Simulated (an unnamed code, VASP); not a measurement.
# CaTl2O4: PBEsol and r²SCAN

The system is a crystal of composition CaTl2O4. A relaxation of cell and atoms at the r²SCAN+rVV10 level (7 atoms, 8×8×8 k mesh) took 62 s in the unnamed code, on 4 threads of an Arm Neoverse V2.

Starting cell: 7 atoms, space group R-3m, edges of 9.251 Å, angles of 23.7°, 16.02 Å³ per atom. Relaxation of cell and atoms, run with the unnamed code. Further output: fields on a grid. Settings: plane waves to 500 eV with PAW; an 8×8×8 k mesh; no spin polarisation. r²SCAN+rVV10 took 62 s on 4 threads of an Arm Neoverse V2. Result: relaxed volume 15.95 Å³/atom, gap 0.97 eV.

The cell is the same as at the start above. Single point with forces and stress, run with VASP 6.6.1. Settings: plane waves to 600 eV with PAW (Ca_sv, O, Tl_d); an 8×8×8 k mesh; no spin polarisation. PBEsol result: gap 0.62 eV, pressure 0.2 GPa, largest force 0.015 eV/Å.

The r²SCAN+rVV10 run was launched with `dft run input.yaml --threads 4 --pin off --max-ram 4608MiB --backend cpu --events-out ev --progress --plain --runs-dir out`.

Each time is the wall time of a single run on a shared host, where other jobs can slow it. The times of the unnamed code are those of a development build of December 2026. Gaps are read on the k mesh, which can miss the band edges. The results hold for the settings shown, and need not be converged.
